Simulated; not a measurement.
# How long does LC-ωPBE take for CH5ClOSi?

CH5ClOSi has 9 atoms, and is taken here with a charge of +1 and with spin multiplicity 2. A run at the LC-ωPBE/x2c-TZVPPall level (216 basis functions) needed 19 s, on 2 threads of an Arm Neoverse V1.

Neighbour distances include: C–Cl 1.71 Å, Si–O 1.68 Å, Si–C 1.88 Å, Si–H 1.42 to 1.47 Å. The geometry need not be a minimum. Single point, computed with an electronic-structure code. Settings: x2c-TZVPPall (216 functions); unrestricted. LC-ωPBE took 19 s on 2 threads of an Arm Neoverse V1. Result: energy −867.57912 hartree.

Another geometry was used too. Neighbour distances include: C–Cl 1.77 Å, Si–O 1.68 Å, Si–C 1.85 Å, Si–H 1.43 to 1.54 Å. The geometry need not be a minimum. Single point, run with an electronic-structure code. Settings: def2-TZVP (166 functions); unrestricted. revPBE took 10 s on 2 threads of an Arm Neoverse V1. Result: energy −865.58753 hartree.

The LC-ωPBE/x2c-TZVPPall run was launched with `dft run in.yaml --threads 2 --pin off --events-out ev --progress --plain --max-ram 4352MiB`.

Times are wall-clock times, each measured once on a host shared with other jobs, which makes it rough. The program was a development build of December 2026, and later builds may differ in speed. Unless noted, its times include a search for a lower state from other starts. Results belong to these settings; their convergence is not shown here.
